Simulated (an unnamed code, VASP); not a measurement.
# Timings for Cs3CdBr5: PBE, HSE06 and more

The system is a crystal of composition Cs3CdBr5. A run at the HSE06 level (18 atoms, 2×2×2 k mesh) took 2.3 min in the unnamed code, on one NVIDIA H100 GPU and 4 threads of an AMD EPYC 7R13 (Zen 3).

Cell: 18 atoms, space group I4/mcm, edges of 10.500 Å, angles of 125.4°, 125.4° and 80.9°, 41.19 Å³ per atom. Single points with forces, stress and bands on a path, run with the unnamed code. Settings: no spin polarisation. Each one ran with one NVIDIA H100 GPU and 4 threads of an AMD EPYC 7R13 (Zen 3).

| Method | Basis | k mesh | Gap (eV) | Pressure (GPa) | Largest force (eV/Å) | Wall time | Notes |
| --- | --- | --- | --- | --- | --- | --- | --- |
| PBE | PAW, 420 eV | 4×4×4 | 3.13 | 0.7 | 0.081 | 25 s |  |
| r²SCAN | PAW, 500 eV | 4×4×4 | 3.68 | 0.0 | 0.005 | 26 s | also fields on a grid |
| HSE06 | PAW, 420 eV | 2×2×2 | 4.31 | 0.3 | 0.047 | 2.3 min |  |
| PBE0 | PAW, 420 eV | 2×2×2 | 5.03 | 0.3 | 0.052 | 1.9 min |  |

No ratio to PBE is drawn for r²SCAN, HSE06 or PBE0, since the runs differ in settings.

The cell is the same as above. Single points with forces and stress, computed with VASP 6.6.1. Settings: plane waves to 520 eV with PAW (Br, Cd, Cs_sv); no spin polarisation. Each one ran with one NVIDIA H100 GPU and 1 MPI rank on an AMD EPYC 7R13 (Zen 3).

| Method | k mesh | Gap (eV) | Pressure (GPa) | Largest force (eV/Å) | Notes |
| --- | --- | --- | --- | --- | --- |
| PBE | 4×4×4 | 3.12 | 0.8 | 0.112 | also fields on a grid |
| r²SCAN | 4×4×4 | 3.67 | 0.1 | 0.024 | also fields on a grid |
| PBE0 | 2×2×2 | 5.04 | 0.3 | 0.030 | PRECFOCK = Fast |

The gap is 0.55 eV wider with r²SCAN than with PBE.

Starting cell: 18 atoms, space group I4/mcm, edges of 10.422 Å, angles of 125.4°, 125.4° and 80.9°, 40.29 Å³ per atom. Relaxations of cell and atoms, run with the unnamed code. Settings: a 4×4×4 k mesh; no spin polarisation. Hardware for each run: 6 threads of an Intel Xeon 6975P-C (Granite Rapids).

| Method | Basis | Relaxed volume (Å³/atom) | Gap (eV) | Wall time |
| --- | --- | --- | --- | --- |
| PBE | PAW (an earlier set), 420 eV | 43.75 | 3.05 | 44 s |
| r²SCAN | PAW (an earlier set), 500 eV | 41.01 | 3.67 | 52 s |

No cost ratio is given, since the runs differ in settings.

The r²SCAN (unnamed code, relaxation) run was launched with `dft run input.yaml --threads 6 --pin off --max-ram 14336MiB --backend cpu --events-out ev --progress --plain --runs-dir out`.

Times are wall-clock times, each measured once on a shared host, where other jobs can slow it. Other jobs may have used the GPU too. The times of the unnamed code are those of a development build of December 2026. Gaps are read on the k mesh, which can miss the band edges. The results hold for the settings shown, and need not be converged.
